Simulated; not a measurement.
# TiTe at 2 levels of theory: results, times and hardware

The system is a crystal of composition TiTe. A run at the r²SCAN level (4 atoms, 10×10×10 k mesh) took 1.7 min, on 1 thread of an Arm Neoverse V1. Every run below took under five minutes.

Cell: 4 atoms, space group Cmcm, edges of 8.344, 8.344 and 3.574 Å, angles of 90°, 90° and 155.3°, 26.02 Å³ per atom. Single points with forces and stress, computed with an electronic-structure code. Settings: a 10×10×10 k mesh; no spin polarisation. Each one ran with 1 thread of an Arm Neoverse V1.
- PBE (plane waves to 420 eV with PAW; also bands on a path, DOS, Bader charges, populations and fields on a grid): 2.1 min; no gap, pressure 0.0 GPa, largest force 0.001 eV/Å
- r²SCAN (plane waves to 500 eV with PAW): 1.7 min; no gap, pressure −0.6 GPa, largest force 0.165 eV/Å

No cost ratio is given, since the runs differ in settings.

The r²SCAN run was launched with `dft run input.yaml --threads 1 --pin off --max-ram 2560MiB --backend cpu --events-out ev --progress --plain --runs-dir out`.

Times are wall-clock times, each measured once on a shared host, where other jobs can slow it. The program was a development build of December 2026, and later builds may differ in speed. The results hold for the settings shown, and need not be converged.
